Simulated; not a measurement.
# How long does CCSD(T) take for CH4OSSn?

CH4OSSn has 8 atoms, and is taken here with a charge of +1 and with spin multiplicity 2. A run at the CCSD(T)/def2-SVP level (92 basis functions) took 3.8 min, on 1 thread of an Arm Neoverse V2.

Neighbour distances include: Sn–S 2.44 Å, Sn–O 1.98 Å, C–S 1.81 Å, O–H 0.96 Å. Single points, computed with an electronic-structure code. Settings: def2-SVP (92 functions); unrestricted; core potential. Each run used 1 thread of an Arm Neoverse V2.

| Method | Energy (hartree) | Correlation energy (hartree) | Wall time | Notes |
| --- | --- | --- | --- | --- |
| BLYP | −727.65743 | – | 32 s |  |
| PBE | −727.43516 | – | 32 s |  |
| r²SCAN | −727.72753 | – | 87 s |  |
| HF | −725.47062 | – | 30 s |  |
| B3LYP | −727.82715 | – | 52 s |  |
| CAM-B3LYP | −727.67247 | – | 47 s |  |
| PBE0 | −727.47189 | – | 54 s |  |
| MP2 | −726.00052 | −0.52990 | 35 s | 11 frozen orbitals |
| CCSD(T) | −726.06305 | −0.59244 | 3.8 min | 11 frozen orbitals |

No ratio to PBE is drawn for the higher levels, because of different settings or searches for a lower state. MP2 gives 89 % of the correlation energy of CCSD(T).

The CCSD(T) run was launched with `dft run input.yaml --threads 1 --pin off --max-ram 2610MiB --events-out events.jsonl --progress --plain --runs-dir runs`.

Times are wall-clock times, each measured once on a host shared with other jobs, which makes it rough. The times of the program are those of a development build of December 2026. Unless noted, its times include a search for a lower state from other starts. The results hold for the settings shown, and need not be converged.
